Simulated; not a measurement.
# The cost of calculations on SnO2

The system is a periodic cell of composition SnO2. A run at the HSE06 level (72 atoms, 1×1×1 k mesh) finished in 2.5 min, on 8 threads of an Arm Neoverse V1. Every run below took under five minutes.

Cell: 72 atoms, space group P4_2/mnm, edges of 9.655, 9.655 and 9.714 Å, angles of 90°, 12.58 Å³ per atom. Single points with forces and stress, computed with an electronic-structure code. Settings: no spin polarisation.
- PBE (plane waves to 420 eV with PAW (an earlier set); 1×1×1 shifted mesh): 7.7 s on 8 threads of an Arm Neoverse V1; gap 1.98 eV, pressure 0.0 GPa, largest force 0.005 eV/Å
- r²SCAN (plane waves to 500 eV with PAW (an earlier set); 1×1×1 mesh): 9.8 s on 8 threads of an Arm Neoverse V1; gap 1.33 eV, pressure −8.0 GPa, largest force 0.050 eV/Å
- HSE06 (plane waves to 420 eV with PAW (an earlier set); 1×1×1 mesh): 2.5 min on 8 threads of an Arm Neoverse V1; gap 2.40 eV, pressure −9.3 GPa, largest force 0.112 eV/Å
- HSE06 (plane waves to 420 eV with PAW (an earlier set); 1×1×1 mesh): 57 s on one NVIDIA H100 GPU and 4 threads of an AMD EPYC 7R13 (Zen 3); gap 2.40 eV, pressure −9.3 GPa, largest force 0.112 eV/Å

No ratio to PBE is drawn for r²SCAN, HSE06 (CPU) or HSE06 (GPU), since the runs differ in hardware or settings.

The HSE06 (CPU) run was launched with `dft run input.yaml --threads 8 --pin off --max-ram 19783MiB --backend cpu --events-out ev --progress --plain --runs-dir out`.

Each time is the wall time of a single run on a shared host, where other jobs can slow it. Other jobs may have used the GPU too. The times of the program are those of a development build of December 2026. Gaps are read on the k mesh, which can miss the band edges. Results belong to these settings; their convergence is not shown here.
